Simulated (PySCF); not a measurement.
Timings for C2H2NaO: PBE, PBE0 and more

C2H2NaO has 6 atoms, and is taken here with a charge of +1 and with spin multiplicity 1. A run at the PBE0-D3(BJ)/def2-TZVP level (137 basis functions) finished in 2.9 s in PySCF, on 1 thread of an Arm Neoverse V1. Every run below took under ten seconds.

Neighbour distances: Na–O 2.20 Å, C–O 1.18 Å, C–C 1.30 Å, C–H 1.09 Å. Single points, run with PySCF 2.14.0 (with in-house routines). Settings: def2-TZVP (137 functions); density fitting. Hardware for each run: 1 thread of an Arm Neoverse V1.

Method        Energy (hartree)  HOMO–LUMO gap (eV)  Wall time
PBE-D3(BJ)    −314.48758        3.53                6.2 s
TPSS-D3(BJ)   −314.82075        3.72                9.8 s
HF            −313.49136        10.40               0.94 s
PBE0-D3(BJ)   −314.50267        5.93                2.9 s
ωB97X-D3(BJ)  −314.83358        9.64                3.8 s

At the same numerical settings on the same kind of machine, ωB97X-D3(BJ) took about 0.62 times as long as PBE-D3(BJ). A ratio under one can come from fewer iterations or a quieter host. No ratio to PBE-D3(BJ) is drawn for TPSS-D3(BJ) or PBE0-D3(BJ), because of different settings or a very short run.

Times are wall-clock times, each measured once on a shared host, where other jobs can slow it. Results belong to these settings; their convergence is not shown here.
